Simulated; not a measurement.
# How long does RPA@PBE take for K6?

K6 has 6 atoms, and is taken here with a charge of −1 and with spin multiplicity 2. A run at the RPA@PBE/def2-TZVPD level (216 basis functions) needed 19 s, on 4 threads of an AMD EPYC 7B13 (Zen 3), building on an earlier run.

Neighbour distances: K–K 4.44 to 4.70 Å. Single points, computed with an electronic-structure code. Settings: def2-TZVPD (216 functions); unrestricted; no search from other starts; started from an earlier run. Hardware for each run: 4 threads of an AMD EPYC 7B13 (Zen 3).
- PBE (also forces): 18 s; energy −3598.28237 hartree
- r²SCAN: 69 s; energy −3599.34870 hartree
- HSE06: 24 s; energy −3598.51481 hartree
- PBE0: 27 s; energy −3598.56115 hartree
- MP2 (30 frozen orbitals): 35 s; energy −3595.96015 hartree, correlation energy −1.00942 hartree
- RPA@PBE (30 frozen orbitals): 19 s; energy −3596.55599 hartree, correlation energy −1.65070 hartree

No ratio to PBE is drawn for the higher levels, since the runs differ in settings. The highest filled level lies above zero in at least one run, where the extra charge is then held only by the finite basis. ⟨S²⟩ of the unrestricted determinant reaches 2.54, against 0.75 for a pure spin state.

The RPA@PBE run was launched with `dft run in.yaml --threads 4 --pin off --events-out ev --progress --plain --max-ram 4787MiB`.

Times are wall-clock times, each measured once on a host shared with other jobs, which makes it rough. The program was a development build of December 2026, and later builds may differ in speed. The results hold for the settings shown, and need not be converged.
